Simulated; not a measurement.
# Timings for SnSiNH4Cl: r²SCAN, CCSD(T) and more

SnSiNH4Cl (SMILES [SiH3][NH][Sn][Cl]) has 8 atoms, and is taken here as neutral and with spin multiplicity 1. A run at the CCSD(T)/def2-SVP level (96 basis functions) finished in 17 s, on 1 thread of an Arm Neoverse V1. Every run below took under a minute.

Neighbour distances include: Sn–Cl 2.41 Å, Sn–N 2.06 Å, Si–N 1.74 Å, Si–H 1.50 Å. Single points, run with an electronic-structure code. Settings: core potential. Each one ran with 1 thread of an Arm Neoverse V1.
- PBE0 (def2-TZVPD, 218 functions; also forces): 23 s; energy −1020.96185 hartree, HOMO–LUMO gap 5.21 eV, dipole 2.21 D
- MP2 (def2-TZVPP, 221 functions; 15 frozen orbitals): 14 s; energy −1019.54800 hartree, correlation energy −0.83509 hartree
- CCSD(T) (def2-SVP, 96 functions; 15 frozen orbitals): 17 s; energy −1018.92824 hartree, correlation energy −0.55659 hartree

No ratio to PBE0/def2-TZVPD is drawn for MP2/def2-TZVPP or CCSD(T)/def2-SVP, since the runs differ in settings.

Another geometry was used too. Neighbour distances include: Sn–Cl 2.36 Å, Sn–N 2.09 Å, Si–N 1.74 Å, Si–H 1.47 Å. Single point, run with an electronic-structure code. Settings: def2-SVP (96 functions); no search from other starts; core potential. r²SCAN-D4 took 4.2 s on 1 thread of an Arm Neoverse V1. Result: energy −1020.94925 hartree, HOMO–LUMO gap 3.55 eV.

The CCSD(T)/def2-SVP run was launched with `dft run input.yaml --threads 1 --pin off --max-ram 2610MiB --events-out events.jsonl --progress --plain --runs-dir runs`.

Each time is the wall time of a single run on a shared host, where other jobs can slow it. The program was a development build of December 2026, and later builds may differ in speed. Unless noted, its times include a search for a lower state from other starts. Results belong to these settings; their convergence is not shown here.
